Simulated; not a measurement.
# The cost of calculations on C2Si3

C2Si3 has 5 atoms, and is taken here as neutral and with spin multiplicity 3, which need not be its ground state. A run at the CCSD(T)/def2-TZVPP level (188 basis functions) needed 48 s, on 4 threads of an Intel Xeon at 2.8 GHz, building on an earlier run. Every run below took under a minute.

Neighbour distances: Si–Si 2.52 to 2.65 Å, Si–C 1.81 to 2.11 Å, C–C 1.36 Å. Single points, computed with an electronic-structure code. Settings: unrestricted; no search from other starts; started from an earlier run. Each run used 4 threads of an Intel Xeon at 2.8 GHz.

| Method | Basis | Energy (hartree) | Correlation energy (hartree) | Wall time | Notes |
| --- | --- | --- | --- | --- | --- |
| PBE-D4 | def2-TZVP (173 functions) | −944.04607 | – | 1.8 s |  |
| r²SCAN-D4 | def2-TZVP (173 functions) | −944.44012 | – | 4.2 s |  |
| HF | def2-TZVP (173 functions) | −942.37341 | – | 3.9 s |  |
| BHLYP-D4 | def2-TZVP (173 functions) | −944.50006 | – | 3.0 s |  |
| PBE0-D4 | def2-TZVP (173 functions) | −944.11081 | – | 2.8 s |  |
| MP2 | def2-TZVP (173 functions) | −942.97435 | −0.60092 | 2.8 s | 17 frozen orbitals |
| CCSD(T) | def2-TZVPP (188 functions) | −943.04037 | −0.66671 | 48 s | 17 frozen orbitals |

No ratio to PBE-D4/def2-TZVP is drawn for the higher levels, because of different settings or a start from an earlier run.

The CCSD(T)/def2-TZVPP run was launched with `dft run in.yaml --threads 4 --pin off --events-out ev --progress --plain --max-ram 4787MiB`.

Times are wall-clock times, each measured once on a host shared with other jobs, which makes it rough. The times of the program are those of a development build of December 2026. Results belong to these settings; their convergence is not shown here.
